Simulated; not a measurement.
What HF and r²SCAN cost for C4H5FSi

C4H5FSi (SMILES C=C1C=[SiH]C1F) has 11 atoms, and is taken here as neutral and with spin multiplicity 1. A run at the r²SCAN-D4/def2-SVP level (113 basis functions) needed 5.7 s, on 2 threads of an AMD EPYC (Zen 3). Every run below took under ten seconds.

Neighbour distances include: Si–C 1.78 to 1.93 Å, C–F 1.39 Å, C–C 1.33 to 1.53 Å, Si–H 1.45 Å. Single points, computed with an electronic-structure code. Hardware for each run: 2 threads of an AMD EPYC (Zen 3).

Method     Basis                     Energy (hartree)  Wall time  Notes
r²SCAN-D4  def2-SVP (113 functions)  −544.20192        5.7 s      no search from other starts
HF         STO-3G (39 functions)     −535.99653        1.2 s

No ratio is drawn from the two times, since the runs differ in settings.

The r²SCAN-D4/def2-SVP run was launched with:
    dft run input.yaml --threads 2 --pin off --max-ram 4350MiB --events-out events.jsonl --progress --plain --runs-dir runs

Times are wall-clock times, each measured once on a host shared with other jobs, which makes it rough. The times of the program are those of a development build of December 2026. Unless noted, its times include a search for a lower state from other starts. The results hold for the settings shown, and need not be converged.
